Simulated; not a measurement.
The cost of calculations on Al4H4Te4

Al4H4Te4 has 12 atoms, and is taken here with a charge of +1 and with spin multiplicity 2. A run at the PBE0-D4/def2-TZVP level (372 basis functions) took 2.4 min, on 4 threads of an Arm Neoverse V2. Every run below took under ten minutes.

Neighbour distances: Al–Te 2.69 to 2.70 Å, Al–H 1.59 Å. Single points, run with an electronic-structure code. Settings: def2-TZVP (372 functions); unrestricted; no search from other starts; core potential. Hardware for each run: 4 threads of an Arm Neoverse V2.

Method   Energy (hartree)  Wall time  Notes
PBE-D4   −2043.81551       70 s       started from an earlier run
B97M-V   −2044.07138       5.4 min    started from an earlier run
PBE0-D4  −2043.97458       2.4 min

No ratio to PBE-D4 is drawn for B97M-V or PBE0-D4, because of different settings or a start from an earlier run.

The PBE0-D4 run was launched with:
    dft run in.yaml --threads 4 --pin off --events-out ev --progress --plain --max-ram 6963MiB

Times are wall-clock times, each measured once on a host shared with other jobs, which makes it rough. The times of the program are those of a development build of December 2026. The results hold for the settings shown, and need not be converged.
